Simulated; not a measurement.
# Rb3YF6 at 2 levels of theory: results, times and hardware

The system is a crystal of composition Rb3YF6. A relaxation of cell and atoms at the r²SCAN+rVV10 level (10 atoms, 4×4×4 k mesh) finished in 85 s, on 4 threads of an Intel Xeon Platinum 8175M (Skylake). Every run below took under five minutes.

Starting cell: 10 atoms, space group R-3, edges of 6.611 Å, angles of 61.3°, 21.05 Å³ per atom. Relaxation of cell and atoms, run with an electronic-structure code. Further output: fields on a grid. Settings: plane waves to 500 eV with PAW; a 4×4×4 k mesh; no spin polarisation. r²SCAN+rVV10 took 85 s on 4 threads of an Intel Xeon Platinum 8175M (Skylake). Result: relaxed volume 20.62 Å³/atom, gap 6.96 eV.

Starting cell: 10 atoms, space group R3, edges of 7.004 Å, angles of 55.5°, 21.73 Å³ per atom. Relaxation of cell and atoms, run with an electronic-structure code. Settings: plane waves to 420 eV with PAW; a 4×4×4 k mesh; no spin polarisation. PBEsol took 25 s on 4 threads of an Intel Xeon Platinum 8488C (Sapphire Rapids). Result: relaxed volume 21.21 Å³/atom, gap 6.24 eV.

The r²SCAN+rVV10 run was launched with `dft run input.yaml --threads 4 --pin off --max-ram 4608MiB --backend cpu --events-out ev --progress --plain --runs-dir out`.

Each time is the wall time of a single run on a shared host, where other jobs can slow it. The times of the program are those of a development build of December 2026. Gaps are read on the k mesh, which can miss the band edges. Results belong to these settings; their convergence is not shown here.
